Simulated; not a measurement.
How long does CCSD(T) take for CH7AlClN?

CH7AlClN has 11 atoms, and is taken here as neutral and with spin multiplicity 1. A run at the CCSD(T)/def2-TZVPP level (244 basis functions) needed 1.7 min, on 4 threads of an Arm Neoverse V1. Every run below took under five minutes.

Neighbour distances include: Al–Cl 2.16 Å, Al–N 2.04 Å, Al–C 1.96 Å, Al–H 1.59 Å. The geometry need not be a minimum. Single points, run with an electronic-structure code. Each one ran with 4 threads of an Arm Neoverse V1.

Method     Basis                       Energy (hartree)  Correlation energy (hartree)  HOMO–LUMO gap (eV)  Wall time  Notes
BLYP-D4    def2-TZVPP (244 functions)  −799.83871        –                             –                   2.1 s
PBE-D4     def2-TZVPP (244 functions)  −799.42279        –                             –                   2.0 s
B97M-V     def2-TZVPP (244 functions)  −799.69860        –                             –                   9.0 s
r²SCAN-D4  def2-TZVPP (244 functions)  −799.76679        –                             –                   4.0 s
HF         STO-3G (35 functions)       −788.96167        –                             –                   0.10 s
B3LYP-D4   def2-TZVPP (244 functions)  −799.93796        –                             –                   3.0 s
PBE0-D4    def2-TZVPP (244 functions)  −799.50107        –                             7.06                3.4 s
ωB97M-V    def2-TZVPP (244 functions)  −799.78242        –                             –                   9.5 s
B2PLYP     def2-TZVPP (244 functions)  −799.54608        –                             –                   6.0 s      12 frozen orbitals
MP2        def2-QZVPP (464 functions)  −798.75981        −0.74247                      –                   19 s       12 frozen orbitals
RPA@PBE    def2-TZVPP (244 functions)  −799.11916        −1.16938                      –                   6.0 s      12 frozen orbitals
CCSD(T)    def2-TZVPP (244 functions)  −798.75969        −0.76717                      –                   1.7 min    12 frozen orbitals

At the same numerical settings on the same kind of machine, B2PLYP/def2-TZVPP took about 3.1 times as long as PBE-D4/def2-TZVPP, RPA@PBE/def2-TZVPP about 3.1 times and CCSD(T)/def2-TZVPP about 52 times. No ratio to PBE-D4/def2-TZVPP is drawn for MP2/def2-QZVPP, since the runs differ in settings.

The CCSD(T)/def2-TZVPP run was launched with:
    dft run in.yaml --threads 4 --pin off --events-out ev --progress --plain --max-ram 9574MiB

Each time is the wall time of a single run on a shared host, where other jobs can slow it. The program was a development build of December 2026, and later builds may differ in speed. Unless noted, its times include a search for a lower state from other starts. The results hold for the settings shown, and need not be converged.
